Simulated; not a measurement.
# What r²SCAN and CCSD(T) cost for C2H4FNaZn

C2H4FNaZn has 9 atoms, and is taken here as neutral and with spin multiplicity 1. A run at the CCSD(T)/def2-SVP level (108 basis functions) finished in 22 s, on 2 threads of an Intel Xeon at 2.7 GHz. Every run below took under a minute.

Neighbour distances include: Na–Zn 2.97 Å, Zn–F 1.94 Å, Zn–C 2.03 Å, Na–F 2.01 Å. Single points, run with an electronic-structure code. Hardware for each run: 2 threads of an Intel Xeon at 2.7 GHz.

| Method | Basis | Energy (hartree) | Correlation energy (hartree) | HOMO–LUMO gap (eV) | Dipole (D) | Wall time | Notes |
| --- | --- | --- | --- | --- | --- | --- | --- |
| PBE0 | def2-TZVPD (236 functions) | −2119.71400 | – | 5.36 | 7.66 | 14 s | also forces |
| MP2 | def2-TZVPP (245 functions) | −2118.87606 | −1.61184 | – | – | 9.9 s | 9 frozen orbitals |
| CCSD(T) | def2-SVP (108 functions) | −2117.63564 | −0.88185 | – | – | 22 s | 9 frozen orbitals |

No ratio to PBE0/def2-TZVPD is drawn for MP2/def2-TZVPP or CCSD(T)/def2-SVP, since the runs differ in settings.

Another geometry was used too. Neighbour distances include: Na–Zn 2.79 Å, Zn–F 1.99 Å, Zn–C 2.04 Å, Na–F 1.81 Å. Single point, run with an electronic-structure code. Settings: def2-SVP (108 functions); no search from other starts. r²SCAN-D4 took 2.4 s on 2 threads of an Intel Xeon at 2.7 GHz. Result: energy −2119.59138 hartree.

The CCSD(T)/def2-SVP run was launched with `dft run input.yaml --threads 2 --pin off --max-ram 4350MiB --events-out events.jsonl --progress --plain --runs-dir runs`.

Each time is the wall time of a single run on a host shared with other jobs, which makes it rough. The program was a development build of December 2026, and later builds may differ in speed. Unless noted, its times include a search for a lower state from other starts. The results hold for the settings shown, and need not be converged.
